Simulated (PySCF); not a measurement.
# C7H12Si at 2 levels of theory: results, times and hardware

C7H12Si (SMILES C=C[SiH]1CC1C1CC1) has 20 atoms, and is taken here as neutral and with spin multiplicity 1. An NMR calculation at the PBE0/pcSseg-1 level (203 basis functions) finished in 88 s in PySCF, on 1 thread of an Intel Xeon at 2.5 GHz. Every run below took under five minutes.

Neighbour distances: Si–C 1.85 to 1.87 Å, C–C 1.34 to 1.54 Å, Si–H 1.49 Å, C–H 1.09 to 1.10 Å. TDDFT calculation with polarisability, computed with PySCF 2.14.0 (with in-house routines). Settings: def2-SVPD (260 functions); density fitting; continuum solvent, chloroform. CAM-B3LYP (6 singlets) took 2.5 min on 1 thread of an Intel Xeon at 2.5 GHz. Result: lowest singlet excitation 5.39 eV, HOMO–LUMO gap 8.01 eV.

The geometry is the same as above. NMR calculation, run with PySCF 2.14.0 (with in-house routines). Settings: pcSseg-1 (203 functions); density fitting; continuum solvent, chloroform. PBE0 took 88 s on 1 thread of an Intel Xeon at 2.5 GHz. Result: mean C shielding 136.1 ppm, mean H shielding 29.05 ppm, HOMO–LUMO gap 5.72 eV.

Each time is the wall time of a single run on a host shared with other jobs, which makes it rough. Results belong to these settings; their convergence is not shown here.
